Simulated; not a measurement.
# What HF and ωB97X cost for C3H7AlO

C3H7AlO (SMILES C[C]([AlH2])=CO) has 12 atoms, and is taken here as neutral and with spin multiplicity 3, which need not be its ground state. A run at the ωB97X/def2-SVPD level (163 basis functions) needed 47 s, on 4 threads of an Arm Neoverse V1. Every run below took under a minute.

Neighbour distances include: Al–C 1.92 Å, C–O 1.35 Å, C–C 1.35 to 1.51 Å, Al–H 1.59 Å. Single points, run with an electronic-structure code. Settings: unrestricted. Each one ran with 4 threads of an Arm Neoverse V1.

| Method | Basis | Energy (hartree) | Wall time | Notes |
| --- | --- | --- | --- | --- |
| HF | pcseg-2 (252 functions) | −434.37854 | 3.3 s | no search from other starts |
| ωB97X | def2-SVPD (163 functions) | −435.74687 | 47 s |  |

No cost ratio is given, since the runs differ in settings.

The ωB97X/def2-SVPD run was launched with `dft run in.yaml --threads 4 --pin off --events-out ev --progress --plain --max-ram 10444MiB`.

Each time is the wall time of a single run on a host shared with other jobs, which makes it rough. The times of the program are those of a development build of December 2026. Unless noted, its times include a search for a lower state from other starts. The results hold for the settings shown, and need not be converged.
